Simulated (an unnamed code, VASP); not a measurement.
# What PBE and HSE06 cost for Br

The system is a crystal of composition Br. A run at the HSE06 level (1 atom, 10×10×10 k mesh) took 2.3 min in the unnamed code, on 1 thread of an Arm Neoverse N1.

Starting cell: 1 atom, space group I4/mmm, edges of 4.105 Å, angles of 139.4°, 139.4° and 58.7°, 29.00 Å³ per atom. Relaxations of cell and atoms, run with the unnamed code. Settings: a 13×13×13 k mesh; no spin polarisation. Each one ran with 2 threads of an Arm Neoverse V1.

| Method | Basis | Relaxed volume (Å³/atom) | Gap (eV) | Wall time | Notes |
| --- | --- | --- | --- | --- | --- |
| PBE | PAW, 420 eV | 37.03 | none | 26 s |  |
| RPBE | PAW, 420 eV | 44.26 | none | 40 s |  |
| r²SCAN | PAW, 500 eV | 29.93 | none | 31 s | also fields on a grid |

No ratio to PBE is drawn for r²SCAN, since the runs differ in settings.

The cell is the same as at the start above. Single points, computed with VASP 6.6.1. Settings: no spin polarisation. Each one ran with 1 MPI rank on an Intel Xeon.

| Method | Basis | k mesh | Gap (eV) | Pressure (GPa) | Notes |
| --- | --- | --- | --- | --- | --- |
| PBEsol | PAW (Br), 500 eV | 26×26×26 | none | −1.2 |  |
| r²SCAN | PAW (Br), 550 eV | 8×8×8 | none | 0.6 | also fields on a grid |

Another cell: 1 atom, space group I4/mmm, edges of 2.847, 2.847 and 4.105 Å, angles of 110.3°, 110.3° and 90°, 29.00 Å³ per atom. Single points with forces, stress, Bader charges and fields on a grid, run with the unnamed code. Settings: plane waves to 420 eV with PAW; a 10×10×10 k mesh; no spin polarisation. Each run used 1 thread of an Arm Neoverse N1.

| Method | Gap (eV) | Pressure (GPa) | Wall time |
| --- | --- | --- | --- |
| PBE | none | 1.4 | 6.9 s |
| HSE06 | none | −0.4 | 2.3 min |

No cost ratio is given, since the runs differ in settings.

The HSE06 run was launched with `dft run input.yaml --threads 1 --pin off --max-ram 2560MiB --backend cpu --events-out ev --progress --plain --runs-dir out`.

Times are wall-clock times, each measured once on a host shared with other jobs, which makes it rough. The unnamed code was a development build of December 2026, and later builds may differ in speed. The results hold for the settings shown, and need not be converged.
